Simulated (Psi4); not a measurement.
# The cost of calculations on C4H2O3

C4H2O3 (SMILES O=C1C=CC(=O)O1) has 9 atoms, and is taken here as neutral and with spin multiplicity 3, which need not be its ground state. A run at the MP3/6-31G* level (102 basis functions) finished in 25 s in Psi4, on 1 thread of an Intel Xeon Platinum 8488C (Sapphire Rapids). Every run below took under five minutes.

Neighbour distances: C–O 1.19 to 1.38 Å, C–C 1.33 to 1.48 Å, C–H 1.08 Å. Single points, run with Psi4 1.11. Settings: 6-31G* (102 functions); unrestricted.

| Method | Energy (hartree) | Correlation energy (hartree) | Dipole (D) | Wall time | Hardware | Notes |
| --- | --- | --- | --- | --- | --- | --- |
| PBE | −378.76620 | – | 2.17 | 59 s | 1 thread, Intel Xeon Platinum 8488C (Sapphire Rapids) | also forces |
| TPSS | −379.23223 | – | 2.25 | 1.8 min | 1 thread, Intel Xeon Platinum 8488C (Sapphire Rapids) | also forces |
| r²SCAN | −378.98274 | – | 2.32 | 1.9 min | 1 thread, Intel Xeon Platinum 8488C (Sapphire Rapids) | also forces |
| HF | −377.05287 | – | 2.59 | 3.3 s | 1 thread, AMD EPYC 9R45 (Zen 5) |  |
| HSE06 | −378.78411 | – | 2.35 | 66 s | 1 thread, Intel Xeon 6975P-C (Granite Rapids) | also forces |
| PBE0 | −378.75032 | – | 2.35 | 44 s | 1 thread, Intel Xeon Platinum 8488C (Sapphire Rapids) | also forces |
| ωB97M-V | −379.03486 | – | 2.36 | 3.6 min | 1 thread, Intel Xeon Platinum 8488C (Sapphire Rapids) |  |
| DSD-PBEP86 | −378.40588 | – | – | 51 s | 1 thread, Intel Xeon Platinum 8488C (Sapphire Rapids) | 7 frozen orbitals; density fitting for correlation |
| MP2 | −378.07872 | −1.02584 | – | 6.9 s | 1 thread, AMD EPYC 9R45 (Zen 5) | 7 frozen orbitals |
| MP3 | −378.07456 | −1.02168 | – | 25 s | 1 thread, Intel Xeon Platinum 8488C (Sapphire Rapids) | 7 frozen orbitals |

At the same numerical settings on the same kind of machine, PBE0 took about 0.41 times as long as TPSS. A ratio under one can come from fewer iterations or a quieter host. No ratio to TPSS is drawn for the other higher levels, since the runs differ in hardware or settings.

The MP3 run was launched with `python run.py`.

Times are wall-clock times, each measured once on a shared host, where other jobs can slow it. Results belong to these settings; their convergence is not shown here.
